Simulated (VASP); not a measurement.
# Timings for RuAlGe: LDA and r²SCAN

The system is a crystal of composition RuAlGe. A relaxation of cell and atoms at the r²SCAN level (6 atoms, 5×5×4 k mesh) finished in 29 min in VASP, with 1 MPI rank on an AMD EPYC 7R13 (Zen 3).

Starting cell: 6 atoms, space group P6_3/mmc, edges of 4.279, 4.279 and 5.381 Å, angles of 90°, 90° and 120°, 14.22 Å³ per atom. Relaxations of cell and atoms, run with VASP 6.6.1. Settings: a 5×5×4 k mesh; no spin polarisation.
- LDA (plane waves to 500 eV with PAW (Al, Ge_d, Ru_pv)): 3.4 min with 1 MPI rank on an Intel Xeon; relaxed volume 14.10 Å³/atom, no gap
- r²SCAN (plane waves to 600 eV with PAW (Al, Ge_d, Ru_pv)): 29 min with 1 MPI rank on an AMD EPYC 7R13 (Zen 3); relaxed volume 14.46 Å³/atom, no gap

No cost ratio is given, since the runs differ in hardware and settings. The time of r²SCAN includes a first step with PBE, which took 63 s.

Each step of the r²SCAN run was launched with `mpirun -np 1 vasp_std > vasp.out`.

Each time is the wall time of a single run on a shared host, where other jobs can slow it. Results belong to these settings; their convergence is not shown here.
